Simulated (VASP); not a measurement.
# What PBE and r²SCAN cost for NaMgH4SO6F

The system is a periodic cell of composition NaMgH4SO6F. A run at the r²SCAN level (28 atoms, 4×3×3 k mesh) finished in 42 min in VASP, with 1 MPI rank on an AMD EPYC 7R13 (Zen 3).

Cell: 28 atoms, space group P2_1/m, edges of 5.753, 7.265 and 7.272 Å, angles of 90°, 112.4° and 90°, 10.03 Å³ per atom. Single points with forces, stress and field gradients, run with VASP 6.6.1. Settings: plane waves to 520 eV with PAW (F, H, Mg, Na_pv, O, S); a 4×3×3 k mesh.
- PBE (spin-polarised; also populations): 5.8 min on one NVIDIA H100 GPU and 4 MPI ranks on an AMD EPYC 7R13 (Zen 3); gap 5.09 eV, pressure 0.4 GPa, largest force 0.193 eV/Å
- r²SCAN (no spin polarisation): 42 min with 1 MPI rank on an AMD EPYC 7R13 (Zen 3); gap 5.73 eV, pressure −4.3 GPa, largest force 0.681 eV/Å

No cost ratio is given, since the runs differ in hardware and settings. The time of r²SCAN includes a first step with PBE, which took 11 min. A busy host probably lengthened the run of PBE.

Each step of the r²SCAN run was launched with `mpirun -np 1 vasp_std > vasp.out`.

Each time is the wall time of a single run on a host shared with other jobs, which makes it rough. Other jobs may have used the GPU too. Gaps are read on the k mesh, which can miss the band edges. Results belong to these settings; their convergence is not shown here.
